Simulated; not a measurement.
# The cost of calculations on CH2FSi

CH2FSi has 5 atoms, and is taken here with a charge of +1 and with spin multiplicity 1. A run at the CCSD(T)/def2-TZVPP level (132 basis functions) took 8.0 s, on 2 threads of an Arm Neoverse V1. Every run below took under ten seconds.

Neighbour distances: Si–C 1.74 Å, C–F 1.22 Å, Si–H 1.47 Å. Single points, computed with an electronic-structure code. Settings: def2-TZVPP (132 functions). Each one ran with 2 threads of an Arm Neoverse V1.
- PBE-D4: 0.90 s; energy −427.95699 hartree
- r²SCAN-D4: 1.9 s; energy −428.15055 hartree
- B3LYP-D4: 1.2 s; energy −428.26919 hartree
- PBE0-D4: 1.0 s; energy −427.97527 hartree, HOMO–LUMO gap 3.37 eV
- ωB97M-V: 3.9 s; energy −428.18143 hartree
- CCSD(T) (7 frozen orbitals): 8.0 s; energy −427.55974 hartree, correlation energy −0.53367 hartree

On like hardware and at like settings, ωB97M-V took about 2.0 times as long as r²SCAN-D4, and CCSD(T) about 4.2 times.

The CCSD(T) run was launched with `dft run in.yaml --threads 2 --pin off --events-out ev --progress --plain --max-ram 4352MiB`.

Times are wall-clock times, each measured once on a shared host, where other jobs can slow it. The program was a development build of December 2026, and later builds may differ in speed. Unless noted, its times include a search for a lower state from other starts. The results hold for the settings shown, and need not be converged.
